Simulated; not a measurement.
# C2H8Be2: results and run times by method

C2H8Be2 has 12 atoms, and is taken here with a charge of +1 and with spin multiplicity 2. A run at the CCSD(T)/def2-TZVPP level (212 basis functions) finished in 3.2 min, on 4 threads of an Intel Xeon 6975P-C (Granite Rapids), building on an earlier run. Every run below took under five minutes.

Neighbour distances: Be–C 1.83 Å, Be–Be 1.99 Å, C–H 1.09 to 1.10 Å, Be–H 1.35 Å. Single points, run with an electronic-structure code. Settings: unrestricted; no search from other starts; started from an earlier run. Each run used 4 threads of an Intel Xeon 6975P-C (Granite Rapids).
- PBE-D4 (def2-TZVP, 148 functions): 1.1 s; energy −109.99646 hartree
- r²SCAN-D4 (def2-TZVP, 148 functions): 1.9 s; energy −110.10612 hartree
- PBE0-D4 (def2-TZVP, 148 functions): 2.5 s; energy −110.01443 hartree
- CCSD(T) (def2-TZVPP, 212 functions; 2 frozen orbitals): 3.2 min; energy −109.90235 hartree, correlation energy −0.58465 hartree

No ratio to PBE-D4/def2-TZVP is drawn for r²SCAN-D4/def2-TZVP, PBE0-D4/def2-TZVP or CCSD(T)/def2-TZVPP, because of different settings or a start from an earlier run.

The CCSD(T)/def2-TZVPP run was launched with `dft run in.yaml --threads 4 --pin off --events-out ev --progress --plain --max-ram 3916MiB`.

Each time is the wall time of a single run on a host shared with other jobs, which makes it rough. The program was a development build of December 2026, and later builds may differ in speed. Results belong to these settings; their convergence is not shown here.
